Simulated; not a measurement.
# Timings for TaAl47O72: PBEsol and HSE06

The system is a supercell of composition TaAl47O72 with a charge of −1 per cell. A run at the HSE06 level (120 atoms, 1×1×1 shifted k mesh) took 70 s, on one NVIDIA GB300 GPU and 8 threads of an Arm Neoverse V2. Every run below took under five minutes.

Cell: 120 atoms, edges of 9.548, 9.548 and 13.014 Å, angles of 90°, 90° and 120°, 8.56 Å³ per atom. Single point with forces, populations and analysis of states, run with an electronic-structure code. Settings: plane waves to 420 eV with PAW; a 1×1×1 shifted k mesh; spin-polarised; symmetry off. HSE06 took 70 s on one NVIDIA GB300 GPU and 8 threads of an Arm Neoverse V2. Result: gap 2.87 eV, largest force 0.267 eV/Å, net moment 3.00 μB.

Starting cell: 120 atoms, edges of 9.548, 9.548 and 13.014 Å, angles of 90°, 90° and 120°, 8.56 Å³ per atom. Its atoms' positions may differ from those above. Relaxation of the atoms, run with an electronic-structure code. Further output: populations. Settings: plane waves to 420 eV with PAW; a 1×1×1 shifted k mesh; spin-polarised; symmetry off. PBEsol took 19 s on one NVIDIA GB300 GPU and 8 threads of an Arm Neoverse V2. Result: gap 1.38 eV, net moment 3.00 μB.

The HSE06 run was launched with `dft run in.yaml --threads 8 --pin off --max-ram 118750MiB --runs-dir r --events-out ev --progress --plain --backend cuda --devices 0,`.

Each time is the wall time of a single run on a shared host, where other jobs can slow it. Other jobs may have used the GPU too. The times of the program are those of a development build of December 2026. With spin, its times can include a search for a lower state. Gaps lie between the cell's highest filled and lowest empty level on the k mesh. The 1×1×1 mesh is coarse, and a denser one would cost more. Results belong to these settings; their convergence is not shown here.
